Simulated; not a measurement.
# K3BeCPO7 at 2 levels of theory: results, times and hardware

The system is a periodic cell of composition K3BeCPO7. A run at the r²SCAN level (26 atoms, 4×3×3 k mesh) needed 4.9 min, on 1 thread of an Arm Neoverse N1. Every run below took under ten minutes.

Cell: 26 atoms, space group P2_1/m, edges of 5.250, 8.363 and 9.261 Å, angles of 90°, 93.9° and 90°, 15.60 Å³ per atom. Single points with forces, stress, populations and field gradients, run with an electronic-structure code. Settings: a 4×3×3 k mesh; no spin polarisation. Each one ran with 1 thread of an Arm Neoverse N1.

| Method | Basis | Gap (eV) | Pressure (GPa) | Largest force (eV/Å) | Wall time | Notes |
| --- | --- | --- | --- | --- | --- | --- |
| PBE | PAW, 420 eV | 4.02 | 0.1 | 0.309 | 2.2 min |  |
| r²SCAN | PAW, 500 eV | 4.56 | −3.0 | 0.863 | 4.9 min | also fields on a grid |

No ratio is drawn from the two times, since the runs differ in settings.

The r²SCAN run was launched with `dft run input.yaml --threads 1 --pin off --max-ram 2560MiB --backend cpu --events-out ev --progress --plain --runs-dir out`.

Times are wall-clock times, each measured once on a host shared with other jobs, which makes it rough. The program was a development build of December 2026, and later builds may differ in speed. Gaps are read on the k mesh, which can miss the band edges. Results belong to these settings; their convergence is not shown here.
